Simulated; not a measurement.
What PBE and CCSD(T) cost for B3Sb3

B3Sb3 has 6 atoms, and is taken here with a charge of +1 and with spin multiplicity 2. A run at the CCSD(T)/def2-SVP level (120 basis functions) needed 1.9 min, on 4 threads of an Arm Neoverse V2, building on an earlier run.

Neighbour distances: Sb–Sb 2.93 Å, B–Sb 2.18 to 2.46 Å, B–B 1.55 to 1.75 Å. Single points, run with an electronic-structure code. Settings: unrestricted; no search from other starts; core potential. Each one ran with 4 threads of an Arm Neoverse V2.

Method   Basis                      Energy (hartree)  Correlation energy (hartree)  Wall time  Notes
PBE-D4   def2-TZVP (243 functions)  −794.95651        –                             8.0 s      started from an earlier run
HF       def2-TZVP (243 functions)  −791.54168        –                             27 s       started from an earlier run
PBE0-D4  def2-TZVP (243 functions)  −794.98682        –                             19 s
CCSD(T)  def2-SVP (120 functions)   −792.07621        −0.64093                      1.9 min    15 frozen orbitals; started from an earlier run

No ratio to PBE-D4/def2-TZVP is drawn for PBE0-D4/def2-TZVP or CCSD(T)/def2-SVP, since the runs differ in settings. ⟨S²⟩ of the unrestricted determinant reaches 0.96, against 0.75 for a pure spin state.

The CCSD(T)/def2-SVP run was launched with:
    dft run in.yaml --threads 4 --pin off --events-out ev --progress --plain --max-ram 4787MiB

Each time is the wall time of a single run on a host shared with other jobs, which makes it rough. The times of the program are those of a development build of December 2026. The results hold for the settings shown, and need not be converged.
